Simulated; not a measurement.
# CH5OSn at 6 levels of theory: results, times and hardware

CH5OSn (SMILES [CH2+][O][SnH3]) has 8 atoms, and is taken here with a charge of +1 and with spin multiplicity 1. A run at the CCSD(T)/def2-TZVPP level (182 basis functions) needed 87 s, on 2 threads of an Arm Neoverse V1. Every run below took under five minutes.

Neighbour distances: Sn–O 2.19 Å, C–O 1.22 Å, Sn–H 1.68 to 1.69 Å, C–H 1.10 Å. Single points, run with an electronic-structure code. Settings: def2-TZVPP (182 functions); core potential. Hardware for each run: 2 threads of an Arm Neoverse V1.

| Method | Energy (hartree) | Correlation energy (hartree) | HOMO–LUMO gap (eV) | Wall time | Notes |
| --- | --- | --- | --- | --- | --- |
| PBE-D4 | −330.23522 | – | – | 2.2 s |  |
| r²SCAN-D4 | −330.39132 | – | – | 4.7 s |  |
| B3LYP-D4 | −330.46230 | – | – | 3.0 s |  |
| PBE0-D4 | −330.24994 | – | 6.93 | 2.7 s |  |
| ωB97M-V | −330.27582 | – | – | 10 s |  |
| CCSD(T) | −329.52003 | −0.75075 | – | 87 s | 6 frozen orbitals |

With matching settings and hardware, r²SCAN-D4 took about 2.2 times as long as PBE-D4, ωB97M-V about 4.6 times and CCSD(T) about 40 times.

The CCSD(T) run was launched with `dft run in.yaml --threads 2 --pin off --events-out ev --progress --plain --max-ram 4352MiB`.

Times are wall-clock times, each measured once on a host shared with other jobs, which makes it rough. The times of the program are those of a development build of December 2026. Unless noted, its times include a search for a lower state from other starts. Results belong to these settings; their convergence is not shown here.
